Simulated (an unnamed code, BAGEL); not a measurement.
# How long does PBE0 take for BN2H5S?

BN2H5S (SMILES NB(N)S) has 9 atoms, and is taken here as neutral and with spin multiplicity 1. A run at the PBE0/cc-pVDZ level (85 basis functions) needed 8.1 s in BAGEL, on 1 thread of an Arm Neoverse V1. Every run below took under five minutes.

Neighbour distances at the start: B–S 1.86 Å, B–N 1.42 Å, S–H 1.36 Å, N–H 1.02 Å. Geometry optimisations, computed with the unnamed code. Settings: def2-TZVP (160 functions).

| Method | Energy (hartree) | Dipole (D) | Wall time | Hardware |
| --- | --- | --- | --- | --- |
| r²SCAN-D4 | −535.63519 | 2.50 | 81 s | 1 thread, Arm Neoverse V1 |
| HF | −534.21440 | 2.53 | 49 s | 1 thread, Arm Neoverse V2 |

No ratio is drawn from the two times, since the runs differ in hardware.

Another geometry was used too. Neighbour distances: B–S 1.84 Å, B–N 1.41 Å, S–H 1.34 Å, N–H 1.00 Å. Single point, run with BAGEL 1.2.2. Settings: cc-pVDZ (85 functions); density fitting with qzvpp-jkfit. PBE0 took 8.1 s on 1 thread of an Arm Neoverse V1. Result: energy −535.37594 hartree, HOMO–LUMO gap 7.69 eV, dipole 2.68 D.

The PBE0/cc-pVDZ run was launched with `BAGEL_NUM_THREADS=1 BAGEL dft.json > dft.out`.

Each time is the wall time of a single run on a shared host, where other jobs can slow it. The unnamed code was a development build of December 2026, and later builds may differ in speed. Unless noted, its times include a search for a lower state from other starts. Results belong to these settings; their convergence is not shown here.
